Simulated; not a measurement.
# What BLYP and CCSD(T) cost for CH5ClSn

CH5ClSn (SMILES Cl[CH2][SnH3]) has 8 atoms, and is taken here as neutral and with spin multiplicity 1. A run at the CCSD(T)/def2-TZVPP level (193 basis functions) took 79 s, on 2 threads of an Arm Neoverse V2. Every run below took under five minutes.

Neighbour distances: Sn–C 2.16 Å, C–Cl 1.78 Å, Sn–H 1.70 to 1.71 Å, C–H 1.09 Å. Single points, run with an electronic-structure code. Settings: core potential. Each one ran with 2 threads of an Arm Neoverse V2.

| Method | Basis | Energy (hartree) | Correlation energy (hartree) | HOMO–LUMO gap (eV) | Dipole (D) | Wall time | Notes |
| --- | --- | --- | --- | --- | --- | --- | --- |
| BLYP-D4 | def2-TZVPP (193 functions) | −715.53234 | – | 5.35 | – | 2.4 s |  |
| revPBE-D4 | def2-TZVPP (193 functions) | −715.57467 | – | 5.45 | – | 1.9 s |  |
| B97M-V | def2-TZVPP (193 functions) | −715.49635 | – | 5.92 | – | 9.0 s |  |
| r²SCAN-D4 | def2-TZVPP (193 functions) | −715.63315 | – | 6.02 | 1.68 | 4.9 s | also forces |
| HSE06-D4 | def2-TZVPP (193 functions) | −715.40369 | – | 6.73 | – | 3.1 s |  |
| PBE0-D4 | def2-TZVPP (193 functions) | −715.41646 | – | 7.49 | – | 2.7 s |  |
| r²SCANh-D4 | def2-TZVPP (193 functions) | −715.61925 | – | 6.79 | – | 5.5 s |  |
| B2PLYP | def2-TZVPP (193 functions) | −715.22614 | – | – | – | 5.0 s | 10 frozen orbitals |
| MP2 | def2-QZVPP (359 functions) | −714.58919 | −0.94949 | – | – | 15 s | 10 frozen orbitals |
| RPA@PBE | def2-TZVPP (193 functions) | −714.70700 | −1.12807 | – | – | 5.0 s | 10 frozen orbitals |
| CCSD(T) | def2-TZVPP (193 functions) | −714.39109 | −0.76802 | – | – | 79 s | 10 frozen orbitals |

On like hardware and at like settings, B2PLYP/def2-TZVPP took about 2.1 times as long as BLYP-D4/def2-TZVPP, RPA@PBE/def2-TZVPP about 2.1 times and CCSD(T)/def2-TZVPP about 33 times. No ratio to BLYP-D4/def2-TZVPP is drawn for r²SCAN-D4/def2-TZVPP or MP2/def2-QZVPP, since the runs differ in settings.

The CCSD(T)/def2-TZVPP run was launched with `dft run in.yaml --threads 2 --pin off --events-out ev --progress --plain --max-ram 4352MiB`.

Times are wall-clock times, each measured once on a host shared with other jobs, which makes it rough. The times of the program are those of a development build of December 2026. Unless noted, its times include a search for a lower state from other starts. Results belong to these settings; their convergence is not shown here.
